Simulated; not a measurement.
# Timings for Fe4N: PBE, r²SCAN and more

The system is a crystal of composition Fe4N. A run at the r²SCAN level (5 atoms, 10×10×10 k mesh) finished in 4.8 min, on 1 thread of an Arm Neoverse V2.

Cell: 5 atoms, space group P-43m, edges of 3.827 Å, angles of 90°, 11.21 Å³ per atom. Single points with forces, stress, bands on a path, DOS, Bader charges, populations and fields on a grid, run with an electronic-structure code. Settings: a 10×10×10 k mesh; spin-polarised. Hardware for each run: 1 thread of an Arm Neoverse V2.

| Method | Basis | Gap (eV) | Pressure (GPa) | Largest force (eV/Å) | Net moment (μB) | Wall time | Notes |
| --- | --- | --- | --- | --- | --- | --- | --- |
| LDA | PAW, 420 eV | none | −19.2 | 0.037 | 7.36 | 2.5 min |  |
| PBE | PAW, 420 eV | none | 0.0 | 0.000 | 8.39 | 2.3 min | started from an earlier run |
| r²SCAN | PAW, 500 eV | none | 4.2 | 0.255 | 10.06 | 4.8 min |  |

No ratio to PBE is drawn for r²SCAN, since the runs differ in settings.

The r²SCAN run was launched with `dft run input.yaml --threads 1 --pin off --max-ram 2560MiB --backend cpu --events-out ev --progress --plain --runs-dir out`.

Each time is the wall time of a single run on a host shared with other jobs, which makes it rough. The times of the program are those of a development build of December 2026. With spin, its times can include a search for a lower state. Some runs may not have reached the lowest state. The results hold for the settings shown, and need not be converged.
